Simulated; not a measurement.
# Timings for In16O23Cl: PBE, HSE06 and more

The system is a supercell of composition In16O23Cl. A run at the HSE06 level (40 atoms, 1×1×1 shifted k mesh) needed 2.7 min, on 8 threads of an AMD EPYC 7R43 (Zen 3), building on an earlier run. Every run below took under five minutes.

Cell: 40 atoms, edges of 8.910 Å, angles of 109.5°, 13.61 Å³ per atom. Single points with forces, run with an electronic-structure code. Settings: a 1×1×1 shifted k mesh; spin-polarised; total moment held. Hardware for each run: 8 threads of an AMD EPYC 7R43 (Zen 3).
- PBE (plane waves to 550 eV with PAW (an earlier set)): 15 s; gap 0.14 eV, largest force 0.027 eV/Å, net moment 1.00 μB
- r²SCAN (plane waves to 500 eV with PAW (an earlier set)): 18 s; gap 0.23 eV, largest force 0.175 eV/Å, net moment 1.00 μB
- HSE06 (plane waves to 420 eV with PAW (an earlier set); started from an earlier run; also populations, field gradients and analysis of states): 2.7 min; gap 0.68 eV, largest force 0.326 eV/Å, net moment 1.00 μB

No ratio to PBE is drawn for r²SCAN or HSE06, since the runs differ in settings. At one k point in this cell, the results of HSE06 may be off.

The HSE06 run was launched with `dft run input.yaml --threads 8 --pin off --max-ram 19783MiB --backend cpu --events-out ev --progress --plain --runs-dir out`.

Times are wall-clock times, each measured once on a shared host, where other jobs can slow it. The program was a development build of December 2026, and later builds may differ in speed. With spin, its times can include a search for a lower state. Gaps lie between the cell's highest filled and lowest empty level on the k mesh. The 1×1×1 mesh is coarse, and a denser one would cost more. The results hold for the settings shown, and need not be converged.
